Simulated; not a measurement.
# CAuCl3 at 3 levels of theory: results, times and hardware

CAuCl3 (SMILES Cl[C](Cl)(Cl)[Au]) has 5 atoms, and is taken here as neutral and with spin multiplicity 1. A run at the CCSD(T)/def2-SVP level (100 basis functions) took 41 s, on 1 thread of an Intel Xeon at 2.5 GHz (Skylake/Cascade Lake). Every run below took under a minute.

Neighbour distances: Au–C 2.00 Å, C–Cl 1.79 Å. Single points, run with an electronic-structure code. Settings: core potential. Each run used 1 thread of an Intel Xeon at 2.5 GHz (Skylake/Cascade Lake).

| Method | Basis | Energy (hartree) | Correlation energy (hartree) | HOMO–LUMO gap (eV) | Dipole (D) | Wall time | Notes |
| --- | --- | --- | --- | --- | --- | --- | --- |
| PBE0 | def2-TZVPD (218 functions) | −1553.97021 | – | 4.08 | 2.42 | 35 s | also forces |
| MP2 | def2-TZVPP (213 functions) | −1552.52188 | −1.36675 | – | – | 24 s | 16 frozen orbitals |
| CCSD(T) | def2-SVP (100 functions) | −1551.57245 | −0.94632 | – | – | 41 s | 16 frozen orbitals |

No ratio to PBE0/def2-TZVPD is drawn for MP2/def2-TZVPP or CCSD(T)/def2-SVP, since the runs differ in settings.

The CCSD(T)/def2-SVP run was launched with `dft run input.yaml --threads 1 --pin off --max-ram 2610MiB --events-out events.jsonl --progress --plain --runs-dir runs`.

Each time is the wall time of a single run on a host shared with other jobs, which makes it rough. The times of the program are those of a development build of December 2026. Unless noted, its times include a search for a lower state from other starts. The results hold for the settings shown, and need not be converged.
